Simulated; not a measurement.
How long does CCSD(T) take for C3H6O2Si?

C3H6O2Si (SMILES C=COC(=O)[SiH3]) has 12 atoms, and is taken here as neutral and with spin multiplicity 1. A run at the CCSD(T)/def2-TZVPP level (281 basis functions) took 5.1 min, on 4 threads of an Arm Neoverse V1. Every run below took under ten minutes.

Neighbour distances include: Si–C 1.92 Å, C–O 1.20 to 1.38 Å, C–C 1.32 Å, Si–H 1.48 Å. Single points, computed with an electronic-structure code. Each run used 4 threads of an Arm Neoverse V1.

Method     Basis                       Energy (hartree)  Correlation energy (hartree)  HOMO–LUMO gap (eV)  Dipole (D)  Wall time  Notes
PBE-D4     def2-TZVPP (281 functions)  −557.50341        –                             4.22                1.45        2.9 s      also forces
r²SCAN-D4  def2-TZVPP (281 functions)  −557.78677        –                             4.59                1.50        5.5 s      also forces
PBE0-D4    def2-TZVPP (281 functions)  −557.53420        –                             6.34                –           3.6 s
ωB97M-V    def2-TZVPP (281 functions)  −557.83620        –                             10.69               1.51        13 s       also forces
ωB97X-V    def2-TZVPP (281 functions)  −557.82253        –                             10.89               –           9.0 s
B2PLYP     def2-TZVPP (281 functions)  −557.63315        –                             –                   –           7.0 s      10 frozen orbitals
MP2        def2-QZVPP (535 functions)  −557.00364        −1.13610                      –                   –           32 s       10 frozen orbitals
CCSD(T)    def2-TZVPP (281 functions)  −556.99220        −1.14568                      –                   –           5.1 min    10 frozen orbitals

With matching settings and hardware, r²SCAN-D4/def2-TZVPP took about 1.9 times as long as PBE-D4/def2-TZVPP, and ωB97M-V/def2-TZVPP about 4.5 times. No ratio to PBE-D4/def2-TZVPP is drawn for the other higher levels, since the runs differ in settings.

The CCSD(T)/def2-TZVPP run was launched with:
    dft run in.yaml --threads 4 --pin off --events-out ev --progress --plain --max-ram 10444MiB

Times are wall-clock times, each measured once on a host shared with other jobs, which makes it rough. The times of the program are those of a development build of December 2026. Unless noted, its times include a search for a lower state from other starts. Results belong to these settings; their convergence is not shown here.
